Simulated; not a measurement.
What PBE and HSE06 cost for Cs3BiBr6

The system is a crystal of composition Cs3BiBr6. A run at the HSE06 level (10 atoms, 2×2×2 k mesh) needed 1.7 min, on one NVIDIA H100 GPU and 2 threads of an AMD EPYC 7R13 (Zen 3).

Cell: 10 atoms, space group Fm-3m, edges of 8.794 Å, angles of 60°, 48.09 Å³ per atom. Single points with forces, stress and bands on a path, run with an electronic-structure code. Settings: no spin polarisation.

Method                           Basis        k mesh  Gap (eV)  Pressure (GPa)  Largest force (eV/Å)  Wall time  Hardware                                            Notes
PBE                              PAW, 420 eV  4×4×4   3.43      0.5             0.095                 18 s       2 threads, AMD EPYC 7R13 (Zen 3)
r²SCAN                           PAW, 500 eV  4×4×4   3.85      0.0             0.003                 19 s       2 threads, AMD EPYC 7R13 (Zen 3)
HSE06                            PAW, 420 eV  2×2×2   4.25      0.1             0.057                 1.7 min    1 × NVIDIA H100 + 2 threads, AMD EPYC 7R13 (Zen 3)
PBE0                             PAW, 420 eV  2×2×2   4.94      0.1             0.058                 90 s       1 × NVIDIA H100 + 2 threads, AMD EPYC 7R13 (Zen 3)  also fields on a grid
dielectric-dependent PBE hybrid  PAW, 420 eV  2×2×2   5.45      0.0             0.103                 4.1 min    1 × NVIDIA H100 + 2 threads, AMD EPYC 7R13 (Zen 3)

No ratio to PBE is drawn for the higher levels, since the runs differ in hardware or settings.

Starting cell: 10 atoms, space group Fm-3m, edges of 8.894 Å, angles of 60°, 49.75 Å³ per atom. Relaxations of cell and atoms, run with an electronic-structure code. Further output: fields on a grid. Settings: a 4×4×4 k mesh; no spin polarisation. Hardware for each run: 2 threads of an AMD EPYC 7R13 (Zen 3).

Method  Basis        Relaxed volume (Å³/atom)  Gap (eV)  Wall time
LDA     PAW, 420 eV  43.46                     3.23      34 s
r²SCAN  PAW, 500 eV  48.09                     3.85      62 s

No ratio is drawn from the two times, since the runs differ in settings.

The r²SCAN (relaxation) run was launched with:
    dft run input.yaml --threads 2 --pin off --max-ram 29491MiB --backend cpu --events-out ev --progress --plain --runs-dir out

Each time is the wall time of a single run on a shared host, where other jobs can slow it. Other jobs may have used the GPU too. The program was a development build of December 2026, and later builds may differ in speed. Gaps are read on the k mesh, which can miss the band edges. Results belong to these settings; their convergence is not shown here.
